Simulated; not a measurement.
# How long does PBE0 take for C4Nb?

C4Nb has 5 atoms, and is taken here with a charge of −1 and with spin multiplicity 1. A run at the PBE0-D4/def2-TZVPD level (188 basis functions) finished in 1.1 s, on 4 threads of an Intel Xeon 6975P-C (Granite Rapids). Every run below took under ten seconds.

Neighbour distances: Nb–C 2.00 to 2.07 Å, C–C 1.35 to 1.37 Å. Single points, computed with an electronic-structure code. Settings: def2-TZVPD (188 functions); no search from other starts; core potential. Hardware for each run: 4 threads of an Intel Xeon 6975P-C (Granite Rapids).

| Method | Energy (hartree) | HOMO–LUMO gap (eV) | Wall time | Notes |
| --- | --- | --- | --- | --- |
| PBE-D4 | −209.11211 | 0.58 | 0.85 s | started from an earlier run |
| r²SCAN-D4 | −209.20406 | 0.87 | 1.6 s | started from an earlier run |
| PBE0-D4 | −209.06228 | 2.28 | 1.1 s |  |

No ratio to PBE-D4 is drawn for r²SCAN-D4 or PBE0-D4, because of different settings or a start from an earlier run. The highest filled level lies above zero in at least one run, where the extra charge is then held only by the finite basis.

The PBE0-D4 run was launched with `dft run in.yaml --threads 4 --pin off --events-out ev --progress --plain --max-ram 4787MiB`.

Each time is the wall time of a single run on a shared host, where other jobs can slow it. The times of the program are those of a development build of December 2026. The results hold for the settings shown, and need not be converged.
